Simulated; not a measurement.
The cost of calculations on Ga10P11H28

Ga10P11H28 has 49 atoms, and is taken here as neutral and with spin multiplicity 2. A run at the B3LYP-D4/def2-SVP level (658 basis functions) finished in 20 s, on one NVIDIA H100 GPU and 4 threads of an AMD EPYC 7R13 (Zen 3), building on an earlier run.

Neighbour distances: Ga–P 2.34 to 2.49 Å, Ga–H 1.56 to 1.59 Å, P–H 1.43 Å. Single points, computed with an electronic-structure code. Settings: def2-SVP (658 functions); unrestricted; no search from other starts; density fitting. Each one ran with one NVIDIA H100 GPU and 4 threads of an AMD EPYC 7R13 (Zen 3).

Method    Energy (hartree)  Wall time  Notes
PBE-D4    −23012.47742      10 s       started from an earlier run
B3LYP-D4  −23017.92458      20 s       started from an earlier run
PBE0-D4   −23013.24929      20 s

No ratio to PBE-D4 is drawn for B3LYP-D4 or PBE0-D4, because of different settings or a start from an earlier run.

The B3LYP-D4 run was launched with:
    dft run in.yaml --threads 4 --pin off --events-out ev --progress --plain --max-ram 46080MiB --backend cuda --devices 0, --max-vram 37GiB

Each time is the wall time of a single run on a shared host, where other jobs can slow it. Other jobs may have used the GPU too. The program was a development build of December 2026, and later builds may differ in speed. The results hold for the settings shown, and need not be converged.
